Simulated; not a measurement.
Timings for C3H4BFO: PBE, CCSD(T) and more

C3H4BFO (SMILES COB1C=C1F) has 10 atoms, and is taken here as neutral and with spin multiplicity 1. A run at the CCSD(T)/def2-TZVPP level (242 basis functions) finished in 2.6 min, on 4 threads of an Arm Neoverse V1. Every run below took under five minutes.

Neighbour distances include: C–F 1.32 Å, C–O 1.42 Å, B–O 1.34 Å, C–C 1.34 Å. Single points, computed with an electronic-structure code. Each run used 4 threads of an Arm Neoverse V1.

Method     Basis                       Energy (hartree)  Correlation energy (hartree)  HOMO–LUMO gap (eV)  Dipole (D)  Wall time  Notes
PBE-D4     def2-TZVPP (242 functions)  −316.37884        –                             5.70                0.92        2.1 s      also forces
r²SCAN-D4  def2-TZVPP (242 functions)  −316.57462        –                             6.29                0.93        4.3 s      also forces
PBE0-D4    def2-TZVPP (242 functions)  −316.39198        –                             8.23                –           2.5 s
ωB97M-V    def2-TZVPP (242 functions)  −316.63395        –                             12.39               0.95        9.5 s      also forces
ωB97X-V    def2-TZVPP (242 functions)  −316.63867        –                             12.95               –           6.5 s
B2PLYP     def2-TZVPP (242 functions)  −316.50710        –                             –                   –           4.5 s      6 frozen orbitals
MP2        def2-QZVPP (462 functions)  −316.15405        −1.12176                      –                   –           19 s       6 frozen orbitals
CCSD(T)    def2-TZVPP (242 functions)  −316.13018        −1.11204                      –                   –           2.6 min    6 frozen orbitals

At the same numerical settings on the same kind of machine, r²SCAN-D4/def2-TZVPP took about 2.0 times as long as PBE-D4/def2-TZVPP, and ωB97M-V/def2-TZVPP about 4.5 times. No ratio to PBE-D4/def2-TZVPP is drawn for the other higher levels, since the runs differ in settings.

The CCSD(T)/def2-TZVPP run was launched with:
    dft run in.yaml --threads 4 --pin off --events-out ev --progress --plain --max-ram 10444MiB

Times are wall-clock times, each measured once on a shared host, where other jobs can slow it. The program was a development build of December 2026, and later builds may differ in speed. Unless noted, its times include a search for a lower state from other starts. Results belong to these settings; their convergence is not shown here.
